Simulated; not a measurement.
# What HF and r²SCAN cost for CH4FSi2

CH4FSi2 (SMILES C[SiH]=[Si+]F) has 8 atoms, and is taken here with a charge of +1 and with spin multiplicity 1. A run at the r²SCAN-D4/def2-SVP level (84 basis functions) needed 1.4 s, on 2 threads of an Arm Neoverse V1. Every run below took under ten seconds.

Neighbour distances include: Si–Si 2.33 Å, Si–F 1.61 Å, Si–C 1.90 Å, Si–H 1.48 Å. Single points, computed with an electronic-structure code. Each run used 2 threads of an Arm Neoverse V1.

| Method | Basis | Energy (hartree) | Wall time | Notes |
| --- | --- | --- | --- | --- |
| r²SCAN-D4 | def2-SVP (84 functions) | −718.60503 | 1.4 s | no search from other starts |
| HF | STO-3G (32 functions) | −708.77712 | 0.17 s |  |

No cost ratio is given, since the runs differ in settings.

The r²SCAN-D4/def2-SVP run was launched with `dft run input.yaml --threads 2 --pin off --max-ram 4350MiB --events-out events.jsonl --progress --plain --runs-dir runs`.

Times are wall-clock times, each measured once on a host shared with other jobs, which makes it rough. The times of the program are those of a development build of December 2026. Unless noted, its times include a search for a lower state from other starts. Results belong to these settings; their convergence is not shown here.
